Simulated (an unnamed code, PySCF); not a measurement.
The cost of calculations on C5H3ClOS

C5H3ClOS (SMILES O=C(Cl)c1cccs1) has 11 atoms, and is taken here as neutral and with spin multiplicity 1. A run at the CCSD(T)/def2-SVP level (135 basis functions) needed 20 s in the unnamed code, on 4 threads of an Arm Neoverse V1.

Neighbour distances include: C–Cl 1.79 Å, C–S 1.71 to 1.73 Å, C–O 1.19 Å, C–C 1.38 to 1.46 Å. NMR calculations, computed with PySCF 2.14.0 (with in-house routines). Settings: pcSseg-1 (165 functions); density fitting. Each run used 1 thread of an Intel Xeon Platinum 8259CL (Cascade Lake).

Method     Mean C shielding (ppm)  Mean H shielding (ppm)  HOMO–LUMO gap (eV)
PBE        36.0                    23.72                   3.62
B3LYP      31.4                    23.88                   5.03
CAM-B3LYP  31.7                    23.75                   7.68
ωB97X-D    36.4                    23.74                   8.85

No ratio to PBE is drawn for B3LYP, CAM-B3LYP or ωB97X-D, because of possibly different loads on the hosts.

Another geometry was used too. Neighbour distances include: C–Cl 1.81 Å, C–S 1.71 to 1.74 Å, C–O 1.19 Å, C–C 1.38 to 1.45 Å. Single points, computed with the unnamed code. Hardware for each run: 4 threads of an Arm Neoverse V1.

Method   Basis                       Energy (hartree)  Correlation energy (hartree)  Wall time  Notes
MP2      def2-TZVPP (312 functions)  −1124.46588       −1.37723                      9.0 s      16 frozen orbitals
CCSD(T)  def2-SVP (135 functions)    −1123.66780       −1.18224                      20 s       16 frozen orbitals

No cost ratio is given, since the runs differ in settings.

Another geometry was used too. Neighbour distances include: C–Cl 1.78 Å, C–S 1.71 to 1.74 Å, C–O 1.19 Å, C–C 1.37 to 1.44 Å. Single point, run with the unnamed code. Settings: def2-SVP (135 functions); no search from other starts. r²SCAN-D4 took 1.7 s on 4 threads of an Arm Neoverse V1. Result: energy −1125.29100 hartree.

The CCSD(T)/def2-SVP run was launched with:
    dft run input.yaml --threads 4 --pin off --max-ram 7830MiB --events-out events.jsonl --progress --plain --runs-dir runs

Each time is the wall time of a single run on a shared host, where other jobs can slow it. The times of the unnamed code are those of a development build of December 2026. Unless noted, its times include a search for a lower state from other starts. Results belong to these settings; their convergence is not shown here.
